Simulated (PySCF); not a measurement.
# C5H5Cl2Lu: results and run times by method

C5H5Cl2Lu has 13 atoms, and is taken here as neutral and with spin multiplicity 1. A run at the TPSS level (164 basis functions) needed 15 s in PySCF, on 4 threads of an Arm Neoverse V1, building on an earlier run. Every run below took under a minute.

Neighbour distances: Lu–Cl 2.44 Å, Lu–C 2.57 to 2.58 Å, C–C 1.41 to 1.42 Å, C–H 1.09 Å. Single points with forces, computed with PySCF 2.14.0. Settings: Lu lcecp-1-SVP with ECP60, C def2-SVP, H def2-SVP, Cl def2-SVP (164 functions); density fitting; 14 f electrons in the core, outside the multiplicity; started from an earlier run. Each run used 4 threads of an Arm Neoverse V1.
- TPSS: 15 s; energy −1153.80807 hartree, HOMO–LUMO gap 3.81 eV, dipole 3.51 D
- HF: 6.0 s; energy −1150.61292 hartree, HOMO–LUMO gap 10.31 eV, dipole 3.93 D

No ratio is drawn from the two times, because of a start from an earlier run.

The TPSS run was launched with `OMP_NUM_THREADS=4 python run.py`.

Times are wall-clock times, each measured once on a host shared with other jobs, which makes it rough. The results hold for the settings shown, and need not be converged.
